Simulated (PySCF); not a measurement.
# What KT3 and PBE0 cost for C5H5FO

C5H5FO (SMILES Cc1ccc(F)o1) has 12 atoms, and is taken here as neutral and with spin multiplicity 1. A run at the PBE0/def2-SVP level (123 basis functions) took 4.3 s in PySCF, on 1 thread of an Arm Neoverse V2. Every run below took under ten seconds.

Neighbour distances: C–F 1.33 Å, C–O 1.34 to 1.36 Å, C–C 1.35 to 1.49 Å, C–H 1.07 to 1.09 Å. Single point, run with PySCF 2.14.0 (with in-house routines). Settings: def2-SVP (123 functions); density fitting; continuum solvent, water. PBE0 took 4.3 s on 1 thread of an Arm Neoverse V2. Result: energy −367.91004 hartree, HOMO–LUMO gap 6.85 eV, dipole 2.36 D.

The geometry is the same as above. NMR calculation, run with PySCF 2.14.0 (with in-house routines). Settings: pcSseg-1 (144 functions); density fitting; continuum solvent, water. KT3 took 8.6 s on 1 thread of an Arm Neoverse V2. Result: mean C shielding 85.7 ppm, mean H shielding 27.91 ppm, HOMO–LUMO gap 4.78 eV.

Times are wall-clock times, each measured once on a host shared with other jobs, which makes it rough. The results hold for the settings shown, and need not be converged.
